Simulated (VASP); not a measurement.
SmRu2Si2 at 2 levels of theory: results, times and hardware

The system is a crystal of composition SmRu2Si2. A run at the r²SCAN level (5 atoms, 6×6×6 k mesh) took 2.7 h in VASP, with 1 MPI rank on an Intel Xeon.

Cell: 5 atoms, space group I4/mmm, edges of 5.732 Å, angles of 136.8°, 136.8° and 62.8°, 17.46 Å³ per atom. Single point with forces and stress, computed with VASP 6.6.1. Settings: plane waves to 800 eV with PAW (Ru_pv, Si, Sm); a 6×6×6 k mesh; no spin polarisation; symmetry off. r²SCAN took 2.7 h with 1 MPI rank on an Intel Xeon. Result: no gap, pressure −7.5 GPa, largest force 1.539 eV/Å.

The forces show that the atoms are well away from equilibrium. The time of r²SCAN includes a first step with PBE, which took 74 min.

Another cell: 5 atoms, space group I4/mmm, edges of 4.161, 4.161 and 5.574 Å, angles of 68.1°, 68.1° and 90°, 16.39 Å³ per atom. Single point with forces, stress and fields on a grid, computed with VASP 6.6.1. Settings: plane waves to 600 eV with PAW (Ru_pv, Si, Sm); a 6×6×6 k mesh; no spin polarisation. PBE took 7.6 min with 1 MPI rank on an AMD EPYC 7R13 (Zen 3). Result: no gap, pressure 11.4 GPa, largest force 2.153 eV/Å.

The forces show that the atoms are well away from equilibrium. A busy host probably lengthened the run of PBE.

Each step of the r²SCAN run was launched with:
    mpirun -np 1 vasp_std > vasp.out

Times are wall-clock times, each measured once on a shared host, where other jobs can slow it. Results belong to these settings; their convergence is not shown here.
